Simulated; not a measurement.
The cost of calculations on C6H8B2

C6H8B2 (SMILES BB1C=CC(C=C)=C1) has 16 atoms, and is taken here as neutral and with spin multiplicity 1. A run at the r²SCAN-D4/def2-SVP level (152 basis functions) took 7.5 s, on 2 threads of an Intel Xeon at 2.5 GHz (Skylake/Cascade Lake).

Neighbour distances include: C–C 1.33 to 1.49 Å, B–C 1.58 to 1.59 Å, B–B 1.61 Å, C–H 1.08 Å. Single points, computed with an electronic-structure code. Each one ran with 2 threads of an Intel Xeon at 2.5 GHz (Skylake/Cascade Lake).

Method     Basis                     Energy (hartree)  HOMO–LUMO gap (eV)  Wall time  Notes
r²SCAN-D4  def2-SVP (152 functions)  −282.65028        1.99                7.5 s      no search from other starts
HF         STO-3G (48 functions)     −277.69875        –                   1.1 s

No cost ratio is given, since the runs differ in settings.

The r²SCAN-D4/def2-SVP run was launched with:
    dft run input.yaml --threads 2 --pin off --max-ram 5220MiB --events-out events.jsonl --progress --plain --runs-dir runs

Times are wall-clock times, each measured once on a host shared with other jobs, which makes it rough. The program was a development build of December 2026, and later builds may differ in speed. Unless noted, its times include a search for a lower state from other starts. The results hold for the settings shown, and need not be converged.
